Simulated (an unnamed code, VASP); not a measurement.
# Timings for PdTe: PBE, HSE06 and more

The system is a crystal of composition PdTe. A relaxation of cell and atoms at the HSE06 level (4 atoms, 4×4×4 k mesh) took 1.7 min in the unnamed code, on one NVIDIA H100 GPU and 2 threads of an AMD EPYC 7R13 (Zen 3).

Starting cell: 4 atoms, space group P6_3/mmc, edges of 4.152, 4.152 and 5.672 Å, angles of 90°, 90° and 120°, 21.17 Å³ per atom. Relaxations of cell and atoms, run with the unnamed code. Settings: no spin polarisation.

| Method | Basis | k mesh | Relaxed volume (Å³/atom) | Gap (eV) | Wall time | Hardware |
| --- | --- | --- | --- | --- | --- | --- |
| PBE | PAW, 420 eV | 6×6×4 | 22.06 | none | 9.9 s | 4 threads, Arm Neoverse N1 |
| r²SCAN | PAW (an earlier set), 500 eV | 9×9×6 | 21.76 | none | 19 s | 2 threads, AMD EPYC 9R45 (Zen 5) |
| HSE06 | PAW, 420 eV | 4×4×4 | 21.40 | none | 1.7 min | 1 × NVIDIA H100 + 2 threads, AMD EPYC 7R13 (Zen 3) |
| PBE0 | PAW, 420 eV | 4×4×4 | 21.41 | none | 1.9 min | 1 × NVIDIA H100 + 2 threads, AMD EPYC 7R13 (Zen 3) |

No ratio to PBE is drawn for r²SCAN, HSE06 or PBE0, since the runs differ in hardware and settings.

The cell is the same as at the start above. Single points with forces, stress and populations, computed with VASP 6.6.1. Settings: spin-polarised.

| Method | Basis | k mesh | Gap (eV) | Pressure (GPa) | Hardware | Notes |
| --- | --- | --- | --- | --- | --- | --- |
| PBE+U | PAW (Pd, Te), 520 eV | 5×5×4 | none | −5.5 | 1 MPI rank, Intel Xeon Platinum 8375C (Ice Lake) | U = 8 eV on Pd |
| r²SCAN | PAW (Pd, Te), 550 eV | 5×5×4 | none | 2.7 | 1 MPI rank, Intel Xeon | also fields on a grid |
| HSE06 | PAW (Pd, Te), 450 eV | 4×4×3 | none | 0.9 | 1 MPI rank, Intel Xeon 6975P-C (Granite Rapids) | PRECFOCK = Fast |

Each step of the HSE06 (VASP) run was launched with `mpirun -np 1 vasp_std > vasp.out`.

Times are wall-clock times, each measured once on a host shared with other jobs, which makes it rough. Other jobs may have used the GPU too. The unnamed code was a development build of December 2026, and later builds may differ in speed. Results belong to these settings; their convergence is not shown here.
